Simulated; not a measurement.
# How long does CCSD(T) take for TeSe2?

TeSe2 has 3 atoms, and is taken here as neutral and with spin multiplicity 1. A run at the CCSD(T)/def2-TZVPP level (146 basis functions) took 8.5 s, on 4 threads of an Arm Neoverse V1, building on an earlier run. Every run below took under ten seconds.

Neighbour distances: Te–Se 2.56 Å, Se–Se 2.39 Å. Single points, computed with an electronic-structure code. Settings: no search from other starts; core potential; started from an earlier run. Each run used 4 threads of an Arm Neoverse V1.

| Method | Basis | Energy (hartree) | Correlation energy (hartree) | HOMO–LUMO gap (eV) | Dipole (D) | Wall time | Notes |
| --- | --- | --- | --- | --- | --- | --- | --- |
| LDA | def2-TZVP (146 functions) | −5063.95645 | – | 1.28 | – | 0.75 s |  |
| PBE-D4 | def2-TZVP (146 functions) | −5070.45532 | – | 1.34 | – | 1.1 s |  |
| r²SCAN-D4 | def2-TZVP (146 functions) | −5071.24870 | – | 1.57 | 0.90 | 2.9 s | also forces |
| HF | def2-TZVP (146 functions) | −5066.71324 | – | 8.44 | – | 1.8 s |  |
| B3LYP-D4 | def2-TZVP (146 functions) | −5071.33061 | – | 2.71 | – | 1.8 s |  |
| PBE0-D4 | def2-TZVP (146 functions) | −5070.61598 | – | 3.11 | – | 1.9 s |  |
| B2PLYP | def2-TZVP (146 functions) | −5070.23437 | – | – | – | 3.3 s | 22 frozen orbitals |
| MP2 | def2-TZVP (146 functions) | −5067.70258 | −0.98929 | – | – | 1.9 s | 22 frozen orbitals |
| RPA@PBE | def2-TZVP (146 functions) | −5068.01311 | −1.34807 | – | – | 2.7 s | 22 frozen orbitals |
| CCSD(T) | def2-TZVPP (146 functions) | −5067.71234 | −0.99904 | – | – | 8.5 s | 22 frozen orbitals |

No ratio to PBE-D4/def2-TZVP is drawn for the higher levels, because of different settings or a start from an earlier run.

The CCSD(T)/def2-TZVPP run was launched with `dft run in.yaml --threads 4 --pin off --events-out ev --progress --plain --max-ram 3916MiB`.

Times are wall-clock times, each measured once on a host shared with other jobs, which makes it rough. The program was a development build of December 2026, and later builds may differ in speed. The results hold for the settings shown, and need not be converged.
